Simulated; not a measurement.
# What PBEsol and HSE06 cost for Ba8Hf8O25

The system is a supercell of composition Ba8Hf8O25 with a charge of +1 per cell. A run at the HSE06 level (41 atoms, 1×1×1 shifted k mesh) took 21 s, on one NVIDIA GB200 GPU and 8 threads of an Arm Neoverse V2. Every run below took under a minute.

Cell: 41 atoms, edges of 8.315 Å, angles of 90°, 14.02 Å³ per atom. Single point with forces, populations and analysis of states, computed with an electronic-structure code. Settings: plane waves to 420 eV with PAW; a 1×1×1 shifted k mesh; spin-polarised; symmetry off. HSE06 took 21 s on one NVIDIA GB200 GPU and 8 threads of an Arm Neoverse V2. Result: gap 1.10 eV, largest force 0.654 eV/Å, net moment 1.00 μB.

At one k point in this cell, the results of HSE06 may be off. The forces show that the atoms are well away from equilibrium.

Starting cell: 41 atoms, edges of 8.315 Å, angles of 90°, 14.02 Å³ per atom. Its atoms' positions may differ from those above. Relaxation of the atoms, run with an electronic-structure code. Further output: populations. Settings: plane waves to 420 eV with PAW; a 1×1×1 shifted k mesh; spin-polarised; symmetry off. PBEsol took 18 s on one NVIDIA GB200 GPU and 8 threads of an Arm Neoverse V2. Result: gap 0.14 eV, net moment 1.00 μB.

The HSE06 run was launched with `dft run in.yaml --threads 8 --pin off --max-ram 118750MiB --runs-dir r --events-out ev --progress --plain --backend cuda --devices 0, --max-vram 170GiB`.

Each time is the wall time of a single run on a shared host, where other jobs can slow it. Other jobs may have used the GPU too. The program was a development build of December 2026, and later builds may differ in speed. With spin, its times can include a search for a lower state. Gaps lie between the cell's highest filled and lowest empty level on the k mesh. The 1×1×1 mesh is coarse, and a denser one would cost more. Results belong to these settings; their convergence is not shown here.
